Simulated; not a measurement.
# C6H8Si: results and run times by method

C6H8Si (SMILES C#CC[SiH](C)C#C) has 15 atoms, and is taken here as neutral and with spin multiplicity 1. A run at the CCSD(T)/def2-SVP level (142 basis functions) needed 14 s, on 2 threads of an Intel Xeon 6975P-C (Granite Rapids). Every run below took under a minute.

Neighbour distances: Si–C 1.84 to 1.91 Å, C–C 1.22 to 1.45 Å, Si–H 1.49 Å, C–H 1.07 to 1.11 Å. Single points, run with an electronic-structure code. Hardware for each run: 2 threads of an Intel Xeon 6975P-C (Granite Rapids).
- MP2 (def2-TZVPP, 340 functions; 11 frozen orbitals): 9.9 s; energy −521.86952 hartree, correlation energy −1.07089 hartree
- CCSD(T) (def2-SVP, 142 functions; 11 frozen orbitals): 14 s; energy −521.41398 hartree, correlation energy −0.97887 hartree

No ratio is drawn from the two times, since the runs differ in settings.

Another geometry was used too. Neighbour distances: Si–C 1.86 to 1.92 Å, C–C 1.20 to 1.44 Å, Si–H 1.47 Å, C–H 1.05 to 1.09 Å. Single point, run with an electronic-structure code. Settings: def2-SVP (142 functions); no search from other starts. r²SCAN-D4 took 1.7 s on 2 threads of an Intel Xeon 6975P-C (Granite Rapids). Result: energy −522.39164 hartree, HOMO–LUMO gap 5.79 eV.

The CCSD(T)/def2-SVP run was launched with `dft run input.yaml --threads 2 --pin off --max-ram 5220MiB --events-out events.jsonl --progress --plain --runs-dir runs`.

Times are wall-clock times, each measured once on a shared host, where other jobs can slow it. The program was a development build of December 2026, and later builds may differ in speed. Unless noted, its times include a search for a lower state from other starts. Results belong to these settings; their convergence is not shown here.
